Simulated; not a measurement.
What PBE and CCSD(T) cost for TiSiNH5OF

TiSiNH5OF has 10 atoms, and is taken here as neutral and with spin multiplicity 2. A run at the CCSD(T)/def2-TZVPP level (269 basis functions) needed 72 s, on one NVIDIA H100 GPU and 1 thread of an AMD EPYC 7R13 (Zen 3).

Neighbour distances include: Ti–F 1.77 Å, Ti–O 1.80 Å, Ti–N 1.88 Å, Si–O 1.66 Å. Single points, computed with an electronic-structure code. Settings: unrestricted. Hardware for each run: one NVIDIA H100 GPU and 1 thread of an AMD EPYC 7R13 (Zen 3).

Method   Basis                       Energy (hartree)  Correlation energy (hartree)  Wall time  Notes
PBE      def2-TZVP (205 functions)   −1371.47882       –                             14 s
r²SCAN   def2-TZVP (205 functions)   −1371.93198       –                             10 s
B3LYP    def2-TZVP (205 functions)   −1372.13857       –                             13 s
PBE0     def2-TZVP (205 functions)   −1371.52026       –                             17 s
ωB97M-V  def2-TZVP (205 functions)   −1371.93231       –                             34 s
B2PLYP   def2-TZVP (205 functions)   −1371.57172       –                             22 s       17 frozen orbitals
MP2      def2-QZVPP (484 functions)  −1370.39767       −1.01231                      34 s       17 frozen orbitals
CCSD(T)  def2-TZVPP (269 functions)  −1370.35478       −1.00564                      72 s       17 frozen orbitals

No ratio to PBE/def2-TZVP is drawn for the higher levels, because of different settings or searches for a lower state.

The CCSD(T)/def2-TZVPP run was launched with:
    dft run in.yaml --threads 1 --pin off --events-out ev --progress --plain --max-ram 16896MiB --backend cuda --devices 0, --max-vram 18GiB

Times are wall-clock times, each measured once on a shared host, where other jobs can slow it. Other jobs may have used the GPU too. The times of the program are those of a development build of December 2026. Unless noted, its times include a search for a lower state from other starts. The results hold for the settings shown, and need not be converged.
